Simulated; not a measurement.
What PBE and MP2 cost for C2H3CoN2O3

C2H3CoN2O3 has 11 atoms, and is taken here as neutral and with spin multiplicity 3, which need not be its ground state. A run at the MP2/def2-TZVP level (280 basis functions) took 35 s, on 4 threads of an Arm Neoverse V2, building on an earlier run. Every run below took under a minute.

Neighbour distances include: Co–N 1.83 to 2.11 Å, Co–C 1.80 to 1.83 Å, N–O 1.18 Å, C–O 1.14 to 1.15 Å. Single points, computed with an electronic-structure code. Settings: unrestricted; no search from other starts. Each one ran with 4 threads of an Arm Neoverse V2.

Method     Basis                      Energy (hartree)  Correlation energy (hartree)  Wall time  Notes
PBE-D4     def2-TZVP (280 functions)  −1795.53269       –                             7.0 s      started from an earlier run
r²SCAN-D4  def2-TZVP (280 functions)  −1795.96331       –                             16 s       started from an earlier run
HF         STO-3G (56 functions)      −1771.80972       –                             2.6 s
HSE06-D4   def2-TZVP (280 functions)  −1795.43096       –                             18 s       started from an earlier run
PBE0-D4    def2-TZVP (280 functions)  −1795.45548       –                             26 s       started from an earlier run
ωB97X-V    def2-TZVP (280 functions)  −1795.84159       –                             38 s       started from an earlier run
MP2        def2-TZVP (280 functions)  −1794.35462       −1.92222                      35 s       12 frozen orbitals; started from an earlier run

No ratio to PBE-D4/def2-TZVP is drawn for the higher levels, because of a start from an earlier run. ⟨S²⟩ of the unrestricted determinant reaches 4.78, against 2.00 for a pure spin state.

The MP2/def2-TZVP run was launched with:
    dft run in.yaml --threads 4 --pin off --events-out ev --progress --plain --max-ram 4787MiB

Each time is the wall time of a single run on a shared host, where other jobs can slow it. The times of the program are those of a development build of December 2026. Results belong to these settings; their convergence is not shown here.
